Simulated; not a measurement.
Timings for TcHO4: PBE, PBE0 and more

TcHO4 has 6 atoms, and is taken here as neutral and with spin multiplicity 3, which need not be its ground state. A run at the PBE0-D4/def2-TZVP level (170 basis functions) finished in 9.0 s, on 4 threads of an Arm Neoverse V2. Every run below took under a minute.

Neighbour distances: Tc–O 1.66 to 1.84 Å, O–H 0.97 Å. Single points, computed with an electronic-structure code. Settings: def2-TZVP (170 functions); unrestricted; no search from other starts; core potential. Each one ran with 4 threads of an Arm Neoverse V2.

Method     Energy (hartree)  Wall time  Notes
PBE-D4     −382.18060        3.1 s      started from an earlier run
r²SCAN-D4  −382.33289        14 s       started from an earlier run
PBE0-D4    −382.07105        9.0 s

No ratio to PBE-D4 is drawn for r²SCAN-D4 or PBE0-D4, because of different settings or a start from an earlier run.

The PBE0-D4 run was launched with:
    dft run in.yaml --threads 4 --pin off --events-out ev --progress --plain --max-ram 3916MiB

Times are wall-clock times, each measured once on a shared host, where other jobs can slow it. The program was a development build of December 2026, and later builds may differ in speed. The results hold for the settings shown, and need not be converged.
